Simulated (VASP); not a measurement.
# The cost of calculations on LiBO2

The system is a crystal of composition LiBO2. A relaxation of cell and atoms at the HSE06 level (4 atoms, 6×6×4 k mesh) took 58 min in VASP, with 4 MPI ranks on an Intel Xeon Platinum 8375C (Ice Lake).

Starting cell: 4 atoms, space group P-4m2, edges of 2.532, 2.532 and 4.384 Å, angles of 90°, 7.03 Å³ per atom. Relaxation of cell and atoms, run with VASP 6.6.1. Settings: plane waves to 750 eV with PAW (B, Li_sv, O); a 6×6×4 k mesh; no spin polarisation. HSE06 took 58 min with 4 MPI ranks on an Intel Xeon Platinum 8375C (Ice Lake). Result: relaxed volume 6.99 Å³/atom, gap 8.33 eV.

The time of HSE06 includes a first relaxation with PBE, which took 34 s.

Starting cell: 4 atoms, space group P-4m2, edges of 2.551, 2.551 and 4.429 Å, angles of 90°, 7.21 Å³ per atom. Relaxation of cell and atoms, computed with VASP 6.6.1. Settings: plane waves to 830 eV with PAW (B, Li_sv, O); a 10×10×6 k mesh; no spin polarisation. r²SCAN took 16 min with 1 MPI rank on an AMD EPYC 7R13 (Zen 3). Result: relaxed volume 7.07 Å³/atom, gap 7.12 eV.

The time of r²SCAN includes a first relaxation with PBE, which took 62 s. A busy host probably lengthened the run of r²SCAN.

Each step of the HSE06 run was launched with `mpirun -np 4 vasp_std > vasp.out`.

Each time is the wall time of a single run on a host shared with other jobs, which makes it rough. Gaps are read on the k mesh, which can miss the band edges. The results hold for the settings shown, and need not be converged.
